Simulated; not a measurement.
# C3H7NSi at 3 levels of theory: results, times and hardware

C3H7NSi (SMILES C1=NC[SiH2]C1) has 12 atoms, and is taken here as neutral and with spin multiplicity 1. A run at the CCSD(T)/def2-SVP level (109 basis functions) took 7.5 s, on 2 threads of an Intel Xeon at 2.7 GHz. Every run below took under ten seconds.

Neighbour distances include: Si–C 1.90 to 1.92 Å, C–N 1.27 to 1.47 Å, C–C 1.52 Å, Si–H 1.49 Å. Single points, computed with an electronic-structure code. Each run used 2 threads of an Intel Xeon at 2.7 GHz.

| Method | Basis | Energy (hartree) | Correlation energy (hartree) | Wall time | Notes |
| --- | --- | --- | --- | --- | --- |
| MP2 | def2-TZVPP (264 functions) | −461.93122 | −0.81851 | 6.3 s | 9 frozen orbitals |
| CCSD(T) | def2-SVP (109 functions) | −461.56333 | −0.74704 | 7.5 s | 9 frozen orbitals |

No ratio is drawn from the two times, since the runs differ in settings.

Another geometry was used too. Neighbour distances include: Si–C 1.91 to 1.92 Å, C–N 1.25 to 1.44 Å, C–C 1.51 Å, Si–H 1.46 Å. Single point, run with an electronic-structure code. Settings: def2-SVP (109 functions); no search from other starts. r²SCAN-D4 took 1.8 s on 2 threads of an Intel Xeon at 2.7 GHz. Result: energy −462.40055 hartree.

The CCSD(T)/def2-SVP run was launched with `dft run input.yaml --threads 2 --pin off --max-ram 4350MiB --events-out events.jsonl --progress --plain --runs-dir runs`.

Times are wall-clock times, each measured once on a shared host, where other jobs can slow it. The program was a development build of December 2026, and later builds may differ in speed. Unless noted, its times include a search for a lower state from other starts. Results belong to these settings; their convergence is not shown here.
